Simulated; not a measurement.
# How long does CCSD(T) take for C3H4FNO?

C3H4FNO (SMILES C=NC(O)=CF) has 10 atoms, and is taken here as neutral and with spin multiplicity 1. A run at the CCSD(T)/def2-TZVPP level (242 basis functions) finished in 3.3 min, on 4 threads of an Arm Neoverse V1. Every run below took under five minutes.

Neighbour distances include: C–F 1.34 Å, C–O 1.35 Å, C–N 1.26 to 1.39 Å, C–C 1.33 Å. Single points, run with an electronic-structure code. Each run used 4 threads of an Arm Neoverse V1.

| Method | Basis | Energy (hartree) | Correlation energy (hartree) | HOMO–LUMO gap (eV) | Dipole (D) | Wall time | Notes |
| --- | --- | --- | --- | --- | --- | --- | --- |
| PBE-D4 | def2-TZVPP (242 functions) | −346.25396 | – | 2.80 | 2.72 | 2.3 s | also forces |
| r²SCAN-D4 | def2-TZVPP (242 functions) | −346.45244 | – | 3.13 | 2.92 | 4.3 s | also forces |
| PBE0-D4 | def2-TZVPP (242 functions) | −346.25471 | – | 4.95 | – | 2.5 s |  |
| ωB97M-V | def2-TZVPP (242 functions) | −346.51659 | – | 9.29 | 3.26 | 9.5 s | also forces |
| ωB97X-V | def2-TZVPP (242 functions) | −346.51245 | – | 9.45 | – | 6.5 s |  |
| B2PLYP | def2-TZVPP (242 functions) | −346.38102 | – | – | – | 6.0 s | 6 frozen orbitals |
| MP2 | def2-QZVPP (462 functions) | −346.01939 | −1.24277 | – | – | 22 s | 6 frozen orbitals |
| CCSD(T) | def2-TZVPP (242 functions) | −345.98742 | −1.22644 | – | – | 3.3 min | 6 frozen orbitals |

With matching settings and hardware, r²SCAN-D4/def2-TZVPP took about 1.8 times as long as PBE-D4/def2-TZVPP, and ωB97M-V/def2-TZVPP about 4.1 times. No ratio to PBE-D4/def2-TZVPP is drawn for the other higher levels, since the runs differ in settings.

The CCSD(T)/def2-TZVPP run was launched with `dft run in.yaml --threads 4 --pin off --events-out ev --progress --plain --max-ram 10444MiB`.

Each time is the wall time of a single run on a shared host, where other jobs can slow it. The times of the program are those of a development build of December 2026. Unless noted, its times include a search for a lower state from other starts. Results belong to these settings; their convergence is not shown here.
